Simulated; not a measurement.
# TaNi3: results and run times by method

The system is a crystal of composition TaNi3. A run at the r²SCAN level (8 atoms, 5×5×5 k mesh) took 7.6 s, on 2 threads of an AMD EPYC 9R45 (Zen 5).

Cell: 8 atoms, space group Pmmn, edges of 4.250, 5.114 and 4.542 Å, angles of 90°, 12.34 Å³ per atom. Single points with forces and stress, computed with an electronic-structure code.
- PBE (plane waves to 420 eV with PAW; 4×4×4 mesh; spin-polarised; also populations): 29 s on 4 threads of an AMD EPYC 7R43 (Zen 3); no gap, pressure 1.4 GPa, largest force 0.801 eV/Å
- r²SCAN (plane waves to 500 eV with PAW (an earlier set); 5×5×5 mesh; no spin polarisation): 7.6 s on 2 threads of an AMD EPYC 9R45 (Zen 5); no gap, pressure −5.6 GPa, largest force 0.791 eV/Å

No ratio is drawn from the two times, since the runs differ in hardware and settings. The forces show that the atoms are well away from equilibrium.

The r²SCAN run was launched with `dft run input.yaml --threads 2 --pin off --max-ram 5632MiB --backend cpu --events-out ev --progress --plain --runs-dir out`.

Each time is the wall time of a single run on a host shared with other jobs, which makes it rough. The times of the program are those of a development build of December 2026. With spin, its times can include a search for a lower state. Some runs may not have reached the lowest state. Results belong to these settings; their convergence is not shown here.
